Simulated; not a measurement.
# How long does r²SCAN take for Sr3CaTe4?

The system is a crystal of composition Sr3CaTe4. A run at the r²SCAN level (8 atoms, 4×4×4 k mesh) took 18 s, on 2 threads of an Arm Neoverse V1. Every run below took under a minute.

Cell: 8 atoms, space group Pm-3m, edges of 6.633 Å, angles of 90°, 36.48 Å³ per atom. Single points with forces, stress and bands on a path, run with an electronic-structure code. Settings: a 4×4×4 k mesh; no spin polarisation. Each run used 2 threads of an Arm Neoverse V1.
- PBE (plane waves to 420 eV with PAW): 7.9 s; gap 1.72 eV, pressure 0.2 GPa
- r²SCAN (plane waves to 500 eV with PAW): 18 s; gap 2.12 eV, pressure 0.0 GPa

No cost ratio is given, since the runs differ in settings.

The r²SCAN run was launched with `dft run input.yaml --threads 2 --pin off --max-ram 3686MiB --backend cpu --events-out ev --progress --plain --runs-dir out`.

Times are wall-clock times, each measured once on a host shared with other jobs, which makes it rough. The times of the program are those of a development build of December 2026. Gaps are read on the k mesh, which can miss the band edges. Results belong to these settings; their convergence is not shown here.
